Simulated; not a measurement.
# The cost of calculations on Ga2H2O2I4

Ga2H2O2I4 has 10 atoms, and is taken here as neutral and with spin multiplicity 3, which need not be its ground state. A run at the PBE0-D4/def2-TZVP level (370 basis functions) needed 11 s, on one NVIDIA H100 GPU and 2 threads of an AMD EPYC 7R13 (Zen 3). Every run below took under a minute.

Neighbour distances: Ga–I 2.49 to 2.51 Å, Ga–Ga 2.98 Å, Ga–O 1.97 Å, O–H 0.98 Å. Single points, computed with an electronic-structure code. Settings: def2-TZVP (370 functions); unrestricted; no search from other starts; core potential. Each run used one NVIDIA H100 GPU and 2 threads of an AMD EPYC 7R13 (Zen 3).

| Method | Energy (hartree) | Wall time | Notes |
| --- | --- | --- | --- |
| PBE-D4 | −5191.71395 | 6.0 s | started from an earlier run |
| r²SCAN-D4 | −5192.85933 | 16 s | started from an earlier run |
| PBE0-D4 | −5191.87094 | 11 s |  |

No ratio to PBE-D4 is drawn for r²SCAN-D4 or PBE0-D4, because of different settings or a start from an earlier run.

The PBE0-D4 run was launched with `dft run in.yaml --threads 2 --pin off --events-out ev --progress --plain --max-ram 22528MiB --backend cuda --devices 0, --max-vram 18GiB`.

Times are wall-clock times, each measured once on a host shared with other jobs, which makes it rough. Other jobs may have used the GPU too. The times of the program are those of a development build of December 2026. The results hold for the settings shown, and need not be converged.
